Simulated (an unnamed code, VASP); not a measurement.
What HSE06 cost for Sn5Ge3

The system is an interface cell of composition Sn5Ge3. A run at the HSE06 level (8 atoms, 4×4×1 k mesh) needed 55 s in the unnamed code, on 7 threads of an Arm Neoverse V2.

Cell: 8 atoms, edges of 4.013, 4.013 and 13.908 Å, angles of 90°. Single point with forces, populations and analysis of states, run with the unnamed code. Settings: plane waves to 420 eV with PAW; a 4×4×1 k mesh; no spin polarisation. HSE06 took 55 s on 7 threads of an Arm Neoverse V2. Result: no gap, largest force 0.184 eV/Å.

The cell is the same as above. Single point with forces and stress, computed with VASP 6.6.1. Settings: plane waves to 410 eV with PAW (Ge_d, Sn_d); a 6×6×2 k mesh; no spin polarisation; PBEsol. Result: no gap, largest force 0.026 eV/Å.

The HSE06 run was launched with:
    dft run in.yaml --threads 7 --pin off --max-ram 13300MiB --runs-dir r --events-out ev --progress --plain

Each time is the wall time of a single run on a host shared with other jobs, which makes it rough. The unnamed code was a development build of December 2026, and later builds may differ in speed. The 4×4×1 mesh is coarse, and a denser one would cost more. Results belong to these settings; their convergence is not shown here.
